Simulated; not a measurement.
# Sr4Bi3 at 2 levels of theory: results, times and hardware

The system is a crystal of composition Sr4Bi3. A relaxation of cell and atoms at the r²SCAN level (14 atoms, 5×5×5 k mesh) needed 74 s, on 4 threads of an Intel Xeon 6975P-C (Granite Rapids).

Starting cell: 14 atoms, space group I-43d, edges of 8.748 Å, angles of 109.5°, 36.81 Å³ per atom. Relaxations of cell and atoms, computed with an electronic-structure code. Settings: no spin polarisation.

| Method | Basis | k mesh | Relaxed volume (Å³/atom) | Gap (eV) | Wall time | Hardware |
| --- | --- | --- | --- | --- | --- | --- |
| PBE | PAW, 420 eV | 6×6×6 | 38.04 | none | 3.2 min | 1 thread, Intel Xeon 6975P-C (Granite Rapids) |
| r²SCAN | PAW (an earlier set), 500 eV | 5×5×5 | 37.59 | none | 74 s | 4 threads, Intel Xeon 6975P-C (Granite Rapids) |

No cost ratio is given, since the runs differ in hardware and settings.

The r²SCAN run was launched with `dft run input.yaml --threads 4 --pin off --max-ram 10240MiB --backend cpu --events-out ev --progress --plain --runs-dir out`.

Times are wall-clock times, each measured once on a shared host, where other jobs can slow it. The program was a development build of December 2026, and later builds may differ in speed. Results belong to these settings; their convergence is not shown here.
